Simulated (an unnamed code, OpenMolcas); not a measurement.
# SiNH3: results and run times by method

SiNH3 has 5 atoms, and is taken here with a charge of +1 and with spin multiplicity 2. A run at the full CI/STO-3G level (17 basis functions) finished in 5.1 s in the unnamed code, on 1 thread of an Arm Neoverse V1.

Neighbour distances: Si–N 1.66 Å, Si–H 1.48 Å. Single points, computed with the unnamed code. Settings: STO-3G (17 functions); unrestricted. Each one ran with 1 thread of an Arm Neoverse V1.

| Method | Energy (hartree) | Correlation energy (hartree) | Wall time | Notes |
| --- | --- | --- | --- | --- |
| BLYP | −341.44926 | – | 8.4 s |  |
| PBE | −341.27074 | – | 9.9 s |  |
| r²SCAN | −341.45501 | – | 17 s |  |
| HF | −340.69667 | – | 0.28 s |  |
| HSE06 | −341.31030 | – | 8.1 s |  |
| PBE0 | −341.31908 | – | 6.0 s |  |
| ωB97M-V | −341.50455 | – | 75 s |  |
| B2PLYP | −341.27834 | – | 6.0 s | 6 frozen orbitals |
| MP2 | −340.75088 | −0.05421 | 0.46 s | 6 frozen orbitals |
| RPA@PBE | −340.86047 | −0.21128 | 12 s | 6 frozen orbitals |
| full CI | −340.78723 | – | 5.1 s | 6 frozen orbitals |

No ratio to PBE is drawn for the higher levels, because of searches for a lower state. ⟨S²⟩ of the unrestricted determinant reaches 1.52, against 0.75 for a pure spin state.

The geometry is the same as above. Single points, computed with OpenMolcas 26.06. Settings: STO-3G (17 functions). Hardware for each run: 1 thread of an Arm Neoverse V1.

| Method | Energy (hartree) | Notes |
| --- | --- | --- |
| PBE | −341.27074 | unrestricted |
| r²SCAN | −341.45502 | unrestricted |
| HF | −340.69664 | unrestricted |
| B3LYP | −341.49626 | unrestricted |
| CCSD(T) | −340.78508 | 6 frozen orbitals; restricted open-shell |

⟨S²⟩ of the unrestricted determinant reaches 1.52, against 0.75 for a pure spin state.

The full CI run was launched with `dft run molecule.yaml --threads 1 --pin off --max-ram 2610MiB --events-out events.jsonl --progress --plain --runs-dir runs`.

Each time is the wall time of a single run on a shared host, where other jobs can slow it. The times of the unnamed code are those of a development build of December 2026. Unless noted, its times include a search for a lower state from other starts. Results belong to these settings; their convergence is not shown here.
